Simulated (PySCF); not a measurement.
# Timings for C4H5BCl2: PBE0 and B3LYP

C4H5BCl2 (SMILES ClB(Cl)C=C1CC1) has 12 atoms, and is taken here as neutral and with spin multiplicity 1. A TDDFT calculation at the B3LYP/def2-SVPD level (194 basis functions) finished in 32 s in PySCF, on 1 thread of an Arm Neoverse V1. Every run below took under a minute.

Neighbour distances: B–Cl 1.72 Å, C–C 1.33 to 1.52 Å, B–C 1.54 Å, C–H 1.08 Å. TDDFT calculation with polarisability, computed with PySCF 2.14.0 (with in-house routines). Settings: def2-SVPD (194 functions); density fitting. B3LYP (8 singlets and 3 triplets) took 32 s on 1 thread of an Arm Neoverse V1. Result: lowest singlet excitation 4.95 eV, HOMO–LUMO gap 5.74 eV.

The geometry is the same as above. NMR calculation with field gradients, run with PySCF 2.14.0 (with in-house routines). Settings: pcSseg-1 (158 functions); density fitting. PBE0 took 20 s on 1 thread of an Arm Neoverse V1. Result: mean C shielding 109.1 ppm, mean H shielding 29.26 ppm, HOMO–LUMO gap 6.17 eV.

Each time is the wall time of a single run on a shared host, where other jobs can slow it. Results belong to these settings; their convergence is not shown here.
